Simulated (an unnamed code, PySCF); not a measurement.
# Timings for C6H9ClS: OPBE, PBE0 and more

C6H9ClS (SMILES CC=C(Cl)CC(C)=S) has 17 atoms, and is taken here as neutral and with spin multiplicity 1. An NMR calculation at the PBE0/pcSseg-1 level (195 basis functions) finished in 55 s in PySCF, on 1 thread of an Arm Neoverse N1.

Neighbour distances: C–Cl 1.74 Å, C–S 1.62 Å, C–C 1.32 to 1.51 Å, C–H 1.08 to 1.09 Å. NMR calculations with field gradients and a triplet excitation, computed with PySCF 2.14.0 (with in-house routines). Settings: density fitting. Each one ran with 1 thread of an Arm Neoverse N1.

| Method | Basis | Mean C shielding (ppm) | Mean H shielding (ppm) | HOMO–LUMO gap (eV) | Wall time |
| --- | --- | --- | --- | --- | --- |
| OPBE | 6-311G** (214 functions) | 85.9 | 28.60 | 2.24 | 84 s |
| PBE0 | pcSseg-1 (195 functions) | 73.6 | 28.38 | 4.31 | 55 s |

No cost ratio is given, since the runs differ in settings.

Another geometry was used too. Neighbour distances: C–Cl 1.75 Å, C–S 1.62 Å, C–C 1.33 to 1.50 Å, C–H 1.08 to 1.09 Å. Single point, run with the unnamed code. Settings: def2-SVP (165 functions); no search from other starts. r²SCAN-D4 result: energy −1091.77872 hartree.

The r²SCAN-D4/def2-SVP run was launched with `dft run input.yaml --threads 4 --pin off --max-ram 7830MiB --events-out events.jsonl --progress --plain --runs-dir runs`.

Times are wall-clock times, each measured once on a shared host, where other jobs can slow it. The results hold for the settings shown, and need not be converged.
